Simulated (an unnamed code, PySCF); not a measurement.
What r²SCAN cost for C4H12N

C4H12N (SMILES CCC[NH2+]C) has 17 atoms, and is taken here with a charge of +1 and with spin multiplicity 1. An NMR calculation at the PBE0/pcSseg-1 level (145 basis functions) finished in PySCF.

Neighbour distances: C–N 1.47 to 1.49 Å, C–C 1.52 to 1.53 Å, N–H 1.03 Å, C–H 1.09 Å. Single points, run with the unnamed code. Each run used 2 threads of an Intel Xeon Platinum 8488C (Sapphire Rapids).

Method     Basis                     Energy (hartree)  Wall time  Notes
r²SCAN-D4  def2-SVP (130 functions)  −213.86951        1.8 s      no search from other starts
HF         STO-3G (37 functions)     −210.21383        0.22 s

No cost ratio is given, since the runs differ in settings.

Another geometry was used too. Neighbour distances: C–N 1.48 to 1.49 Å, C–C 1.52 to 1.53 Å, N–H 1.03 Å, C–H 1.09 Å. NMR calculation with field gradients, computed with PySCF 2.14.0 (with in-house routines). Settings: pcSseg-1 (145 functions); density fitting; PBE0. Result: mean C shielding 153.2 ppm, mean H shielding 28.89 ppm, HOMO–LUMO gap 9.48 eV.

The r²SCAN-D4/def2-SVP run was launched with:
    dft run input.yaml --threads 2 --pin off --max-ram 4350MiB --events-out events.jsonl --progress --plain --runs-dir runs

Times are wall-clock times, each measured once on a host shared with other jobs, which makes it rough. The unnamed code was a development build of December 2026, and later builds may differ in speed. Unless noted, its times include a search for a lower state from other starts. Results belong to these settings; their convergence is not shown here.
